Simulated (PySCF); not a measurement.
# How long does PBE0 take for C4H4F2NO?

C4H4F2NO (SMILES CC(F)(F)O[CH-]C#N) has 12 atoms, and is taken here with a charge of −1 and with spin multiplicity 1. An NMR calculation at the PBE0/pcSseg-1 level (156 basis functions) finished in 21 s in PySCF, on 1 thread of an AMD EPYC 7B13 (Zen 3).

Neighbour distances include: C–F 1.40 to 1.42 Å, C–O 1.30 to 1.49 Å, C–N 1.17 Å, C–C 1.37 to 1.52 Å. NMR calculations, run with PySCF 2.14.0 (with in-house routines). Settings: pcSseg-1 (156 functions); density fitting. Hardware for each run: 1 thread of an AMD EPYC 7B13 (Zen 3).

| Method | Mean C shielding (ppm) | Mean H shielding (ppm) | HOMO–LUMO gap (eV) | Wall time | Notes |
| --- | --- | --- | --- | --- | --- |
| KT2 | 85.2 | 28.60 | 3.31 | 23 s |  |
| PBE0 | 84.2 | 28.77 | 5.54 | 21 s | also field gradients and fields on a grid |
| X3LYP | 77.3 | 28.63 | 5.29 | 9.7 s | continuum solvent, acetonitrile |

No ratio to KT2 is drawn for PBE0 or X3LYP, since the runs differ in settings.

Each time is the wall time of a single run on a shared host, where other jobs can slow it. Results belong to these settings; their convergence is not shown here.
